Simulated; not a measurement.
# The cost of calculations on C6H8Cl2N4V

C6H8Cl2N4V has 21 atoms, and is taken here as neutral and with spin multiplicity 2. A run at the MP2/def2-TZVP level (477 basis functions) finished in 58 s, on 8 threads of an Intel Xeon 6975P-C (Granite Rapids), building on an earlier run. Every run below took under five minutes.

Neighbour distances include: V–Cl 2.32 to 2.33 Å, V–C 2.01 Å, C–N 1.37 to 1.38 Å, C–C 1.37 Å. Single points, computed with an electronic-structure code. Settings: def2-TZVP (477 functions); unrestricted; no search from other starts; started from an earlier run. Each one ran with 8 threads of an Intel Xeon 6975P-C (Granite Rapids).

| Method | Energy (hartree) | Correlation energy (hartree) | Wall time | Notes |
| --- | --- | --- | --- | --- |
| PBE-D4 | −2316.07413 | – | 16 s |  |
| r²SCAN-D4 | −2316.85978 | – | 31 s |  |
| PBE0-D4 | −2316.16871 | – | 56 s |  |
| ωB97X-V | −2316.77504 | – | 2.6 min |  |
| MP2 | −2314.30878 | −2.45673 | 58 s | 25 frozen orbitals |

No ratio to PBE-D4 is drawn for the higher levels, because of a start from an earlier run. ⟨S²⟩ of the unrestricted determinant reaches 1.69, against 0.75 for a pure spin state.

The MP2 run was launched with `dft run in.yaml --threads 8 --pin off --events-out ev --progress --plain --max-ram 19148MiB`.

Times are wall-clock times, each measured once on a host shared with other jobs, which makes it rough. The program was a development build of December 2026, and later builds may differ in speed. The results hold for the settings shown, and need not be converged.
